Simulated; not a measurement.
LiHF: results and run times by method

LiHF has 3 atoms, and is taken here as neutral and with spin multiplicity 2. A run at the CCSD(T)/def2-TZVPD level (65 basis functions) took 5.1 s, on 1 thread of an AMD EPYC 9R45 (Zen 5).

No bond of normal length joins Li, F and H, which come within 2.33 Å. Single point with forces, computed with an electronic-structure code. Settings: def2-TZVPD (65 functions); unrestricted. CCSD(T) took 5.1 s on 1 thread of an AMD EPYC 9R45 (Zen 5). Result: energy −107.71251 hartree, correlation energy −0.32896 hartree.

Another geometry was used too. No bond of normal length joins F, H and Li, which come within 1.25 Å. Single point with forces, computed with an electronic-structure code. Settings: aug-cc-pVTZ (115 functions); unrestricted. CAM-B3LYP-D4 took 3.7 s on 1 thread of an Arm Neoverse V1. Result: energy −107.88315 hartree, dipole 5.65 D.

The CCSD(T)/def2-TZVPD run was launched with:
    dft run input.yaml --threads 1 --pin off --max-ram 2560MiB --backend cpu --events-out ev --progress --plain --runs-dir out

Times are wall-clock times, each measured once on a host shared with other jobs, which makes it rough. The program was a development build of December 2026, and later builds may differ in speed. Unless noted, its times include a search for a lower state from other starts. The results hold for the settings shown, and need not be converged.
